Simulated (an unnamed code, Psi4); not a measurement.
# CH5InO: results and run times by method

CH5InO (SMILES C[O][InH2]) has 8 atoms, and is taken here as neutral and with spin multiplicity 1. A run at the CCSD(T)/def2-TZVPP level (182 basis functions) needed 37 s in the unnamed code, on 4 threads of an Arm Neoverse V2.

Neighbour distances: In–O 1.99 Å, C–O 1.40 Å, In–H 1.70 to 1.71 Å, C–H 1.10 Å. Single points, run with the unnamed code. Settings: core potential. Each one ran with 4 threads of an Arm Neoverse V2.

| Method | Basis | Energy (hartree) | Correlation energy (hartree) | HOMO–LUMO gap (eV) | Dipole (D) | Wall time | Notes |
| --- | --- | --- | --- | --- | --- | --- | --- |
| LDA | def2-TZVPP (182 functions) | −305.23717 | – | 3.61 | – | 0.70 s |  |
| revPBE-D4 | def2-TZVPP (182 functions) | −306.52189 | – | 3.71 | – | 1.1 s |  |
| B97M-V | def2-TZVPP (182 functions) | −306.47810 | – | 4.02 | – | 5.5 s |  |
| r²SCAN-D4 | def2-TZVPP (182 functions) | −306.50256 | – | 4.20 | 1.50 | 2.5 s | also forces |
| HSE06-D4 | def2-TZVPP (182 functions) | −306.35556 | – | 5.01 | – | 1.5 s |  |
| PBE0-D4 | def2-TZVPP (182 functions) | −306.36345 | – | 5.77 | – | 1.4 s |  |
| r²SCANh-D4 | def2-TZVPP (182 functions) | −306.48160 | – | 4.97 | – | 2.5 s |  |
| B2PLYP | def2-TZVPP (182 functions) | −306.19017 | – | – | – | 2.6 s | 6 frozen orbitals |
| MP2 | def2-QZVPP (346 functions) | −305.81262 | −0.93242 | – | – | 7.5 s | 6 frozen orbitals |
| RPA@PBE | def2-TZVPP (182 functions) | −305.93809 | −1.11728 | – | – | 3.8 s | 6 frozen orbitals |
| CCSD(T) | def2-TZVPP (182 functions) | −305.62891 | −0.75634 | – | – | 37 s | 6 frozen orbitals |

With matching settings and hardware, B2PLYP/def2-TZVPP took about 2.4 times as long as revPBE-D4/def2-TZVPP, RPA@PBE/def2-TZVPP about 3.4 times and CCSD(T)/def2-TZVPP about 34 times. No ratio to revPBE-D4/def2-TZVPP is drawn for r²SCAN-D4/def2-TZVPP or MP2/def2-QZVPP, since the runs differ in settings.

Neighbour distances: In–O 1.99 Å, C–O 1.40 Å, In–H 1.70 to 1.71 Å, C–H 1.10 Å. Single points, run with Psi4 1.11. Settings: density fitting; core potential. Each one ran with 2 threads of an Intel Xeon at 2.5 GHz (Skylake/Cascade Lake).

| Method | Basis | Energy (hartree) | Correlation energy (hartree) | HOMO–LUMO gap (eV) | Dipole (D) | Notes |
| --- | --- | --- | --- | --- | --- | --- |
| PBE-D4 | def2-TZVPP (182 functions) | −306.35917 | – | 3.68 | 1.38 |  |
| B3LYP-D4 | def2-TZVPP (182 functions) | −306.57722 | – | 5.28 | 1.59 |  |
| MP2 | def2-QZVPP (346 functions) | −305.81233 | −0.93221 | – | – | 6 frozen orbitals; density fitting for correlation |
| CCSD(T) | def2-TZVPP (182 functions) | −305.62914 | −0.75663 | – | – | 6 frozen orbitals; density fitting for correlation |

No ratio to PBE-D4/def2-TZVPP is drawn for B3LYP-D4/def2-TZVPP, MP2/def2-QZVPP or CCSD(T)/def2-TZVPP, since the runs differ in settings.

The CCSD(T)/def2-TZVPP (unnamed code) run was launched with `dft run in.yaml --threads 4 --pin off --events-out ev --progress --plain --max-ram 10444MiB`.

Times are wall-clock times, each measured once on a shared host, where other jobs can slow it. The times of the unnamed code are those of a development build of December 2026. Unless noted, its times include a search for a lower state from other starts. The results hold for the settings shown, and need not be converged.
